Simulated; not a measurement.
# What r²SCAN and PBE0 cost for C3H5ClF

C3H5ClF (SMILES CC[C+](F)Cl) has 10 atoms, and is taken here with a charge of +1 and with spin multiplicity 3, which need not be its ground state. A run at the PBE0/def2-TZVPD level (242 basis functions) finished in 30 s, on 2 threads of an Arm Neoverse V1. Every run below took under a minute.

Neighbour distances: C–Cl 1.65 Å, C–F 1.27 Å, C–C 1.45 to 1.58 Å, C–H 1.10 Å. Single point, computed with an electronic-structure code. Settings: def2-TZVPD (242 functions); unrestricted. PBE0 took 30 s on 2 threads of an Arm Neoverse V1. Result: energy −676.59217 hartree.

Another geometry was used too. Neighbour distances: C–Cl 1.64 Å, C–F 1.29 Å, C–C 1.44 to 1.57 Å, C–H 1.09 Å. Single point, computed with an electronic-structure code. Settings: def2-SVP (99 functions); unrestricted; no search from other starts. r²SCAN-D4 took 3.9 s on 2 threads of an Arm Neoverse V1. Result: energy −676.42807 hartree.

The PBE0/def2-TZVPD run was launched with `dft run input.yaml --threads 2 --pin off --max-ram 4350MiB --events-out events.jsonl --progress --plain --runs-dir runs`.

Times are wall-clock times, each measured once on a shared host, where other jobs can slow it. The times of the program are those of a development build of December 2026. Unless noted, its times include a search for a lower state from other starts. The results hold for the settings shown, and need not be converged.
